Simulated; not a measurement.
# The cost of calculations on C2H6AlBO

C2H6AlBO (SMILES [AlH2][O]B1CC1) has 11 atoms, and is taken here as neutral and with spin multiplicity 1. A run at the CCSD(T)/def2-TZVPP level (250 basis functions) finished in 79 s, on 4 threads of an Arm Neoverse V2. Every run below took under five minutes.

Neighbour distances include: Al–O 1.68 Å, B–O 1.32 Å, C–C 1.57 Å, B–C 1.52 Å. Single points, computed with an electronic-structure code. Each one ran with 4 threads of an Arm Neoverse V2.

| Method | Basis | Energy (hartree) | Correlation energy (hartree) | HOMO–LUMO gap (eV) | Dipole (D) | Wall time | Notes |
| --- | --- | --- | --- | --- | --- | --- | --- |
| PBE-D4 | def2-TZVPP (250 functions) | −422.07539 | – | 3.30 | 0.74 | 1.8 s | also forces |
| r²SCAN-D4 | def2-TZVPP (250 functions) | −422.31434 | – | 3.85 | 0.78 | 3.7 s | also forces |
| PBE0-D4 | def2-TZVPP (250 functions) | −422.11804 | – | 5.29 | – | 1.9 s |  |
| ωB97M-V | def2-TZVPP (250 functions) | −422.35015 | – | 9.14 | 1.01 | 8.0 s | also forces |
| ωB97X-V | def2-TZVPP (250 functions) | −422.35100 | – | 9.55 | – | 5.5 s |  |
| B2PLYP | def2-TZVPP (250 functions) | −422.17919 | – | – | – | 3.5 s | 9 frozen orbitals |
| MP2 | def2-QZVPP (478 functions) | −421.62919 | −0.79160 | – | – | 14 s | 9 frozen orbitals |
| CCSD(T) | def2-TZVPP (250 functions) | −421.63056 | −0.80889 | – | – | 79 s | 9 frozen orbitals |

At the same numerical settings on the same kind of machine, r²SCAN-D4/def2-TZVPP took about 2.1 times as long as PBE-D4/def2-TZVPP, and ωB97M-V/def2-TZVPP about 4.6 times. No ratio to PBE-D4/def2-TZVPP is drawn for the other higher levels, since the runs differ in settings.

The CCSD(T)/def2-TZVPP run was launched with `dft run in.yaml --threads 4 --pin off --events-out ev --progress --plain --max-ram 10444MiB`.

Times are wall-clock times, each measured once on a host shared with other jobs, which makes it rough. The program was a development build of December 2026, and later builds may differ in speed. Unless noted, its times include a search for a lower state from other starts. The results hold for the settings shown, and need not be converged.
